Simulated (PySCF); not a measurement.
# C4H9ClO3Si2 at 2 levels of theory: results, times and hardware

C4H9ClO3Si2 has 19 atoms, and is taken here as neutral and with spin multiplicity 1. An NMR calculation at the ωB97X-D/6-31G* level (170 basis functions) took 44 s in PySCF, on 1 thread of an Arm Neoverse V1.

Neighbour distances include: Si–Cl 2.02 Å, Si–O 1.63 to 2.13 Å, Si–C 1.95 to 1.99 Å, C–O 1.24 to 1.48 Å. NMR calculation, computed with PySCF 2.14.0 (with in-house routines). Settings: 6-31G* (170 functions); density fitting. ωB97X-D took 44 s on 1 thread of an Arm Neoverse V1. Result: mean C shielding 124.2 ppm, mean H shielding 29.21 ppm, HOMO–LUMO gap 11.14 eV.

The geometry is the same as above. Single point, computed with PySCF 2.14.0 (with in-house routines). Settings: cc-pVDZ (197 functions); density fitting. TPSS took 58 s on 1 thread of an Arm Neoverse V1. Result: energy −1422.98479 hartree, HOMO–LUMO gap 5.07 eV, dipole 4.91 D.

Each time is the wall time of a single run on a host shared with other jobs, which makes it rough. The results hold for the settings shown, and need not be converged.
